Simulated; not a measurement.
# What PBE and CCSD(T) cost for ReO2

ReO2 has 3 atoms, and is taken here with a charge of +1 and with spin multiplicity 5, which need not be its ground state. A run at the CCSD(T)/def2-TZVPP level (118 basis functions) needed 15 s, on 4 threads of an Arm Neoverse V2, building on an earlier run. Every run below took under a minute.

Neighbour distances: Re–O 1.65 to 1.85 Å. Single points, computed with an electronic-structure code. Settings: unrestricted; no search from other starts; core potential; started from an earlier run. Each one ran with 4 threads of an Arm Neoverse V2.

| Method | Basis | Energy (hartree) | Correlation energy (hartree) | Wall time | Notes |
| --- | --- | --- | --- | --- | --- |
| PBE-D4 | def2-TZVP (102 functions) | −228.29282 | – | 1.0 s |  |
| revPBE-D4 | def2-TZVP (102 functions) | −228.44225 | – | 1.0 s |  |
| r²SCAN-D4 | def2-TZVP (102 functions) | −228.36737 | – | 2.5 s |  |
| BHLYP-D4 | def2-TZVP (102 functions) | −228.15641 | – | 2.7 s |  |
| r²SCAN0-D4 | def2-TZVP (102 functions) | −228.26284 | – | 5.5 s |  |
| r²SCANh-D4 | def2-TZVP (102 functions) | −228.32457 | – | 4.9 s |  |
| MP2 | def2-TZVP (102 functions) | −227.69496 | −0.72890 | 0.75 s | 2 frozen orbitals |
| RPA@PBE | def2-TZVP (102 functions) | −228.04629 | −1.18513 | 1.7 s | 2 frozen orbitals |
| CCSD(T) | def2-TZVPP (118 functions) | −227.85126 | −0.87876 | 15 s | 2 frozen orbitals |

No ratio to PBE-D4/def2-TZVP is drawn for the higher levels, because of different settings or a start from an earlier run. ⟨S²⟩ of the unrestricted determinant reaches 6.49, against 6.00 for a pure spin state. The T1 diagnostic reaches 0.065, so coupled cluster is less dependable here than usual.

The CCSD(T)/def2-TZVPP run was launched with `dft run in.yaml --threads 4 --pin off --events-out ev --progress --plain --max-ram 3916MiB`.

Each time is the wall time of a single run on a shared host, where other jobs can slow it. The times of the program are those of a development build of December 2026. Results belong to these settings; their convergence is not shown here.
